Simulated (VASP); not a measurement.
Here is a VASP 6.6.1 calculation.

The input INCAR:

```
SYSTEM = Au
PREC = Accurate ; ENCUT = 500
EDIFF = 1E-8 ; ISMEAR = -1
SIGMA = 0.05 ; LREAL = .False.
LASPH = .True. ; NELM = 120
ALGO = Normal ; ISIF = 3
LWAVE = .False. ; LCHARG = .False.
NBANDS = 12 ; IBRION = 6
NFREE = 2 ; POTIM = 0.015
NSW = 1 ; GGA_COMPAT = .False.
```

File KPOINTS:

```
Automatic mesh
0
Gamma
  7 7 7
  0 0 0
```

Contents of POSCAR:

```
Au
1.0
    2.7484100000      0.0000000000      0.0000000000
    0.0000000000      2.7484100000      0.0000000000
    0.0000000000      0.0000000000      2.7484100000
Au
1
Direct
    0.5000000000      0.5000000000      0.5000000000
```

Potentials or basis: VASP PAW LDA potentials, release 64 (Au).

The run is started by

```sh
$ cat potpaw_LDA.64/Au/POTCAR > POTCAR
$ mpirun -np 1 vasp_std > vasp.out
```

Predict the elastic constants C11, C12, C44.

212, 29, 0 GPa.

Predict the Voigt bulk modulus.

90 GPa.

Clamped-ion elastic tensor (GPa):
```
212  29  29   0   0   0
 29 212  29   0   0   0
 29  29 212   0   0   0
  0   0   0   0   0   0
  0   0   0   0   0   0
  0   0   0   0   0   0
```

On the elastic constants: the cell is under a tension of 10.1 GPa (a pressure of −10.1 GPa), the mean of the first three numbers on OUTCAR's first "in kB" line. By convention, VASP's IBRION = 6 tables give the curvature of the energy in logarithmic strain, while the moduli and stability follow from the slopes of stress against strain. In a stressed cell the two differ by the pressure in the nine constants of the upper-left block (C11, C12, …, C33). So 10.1 GPa was taken from those nine, and the others, such as C44, are unchanged. That makes C11 212 GPa in place of 222, and the Voigt bulk modulus 90 GPa in place of 100.

Caveat: the cell is under stress, which shifts elastic constants.

Time and hardware: the LDA elastic-constant run behind this took 78 s of wall time on one MPI rank of Intel Xeon 8481C. The host was shared with other jobs.
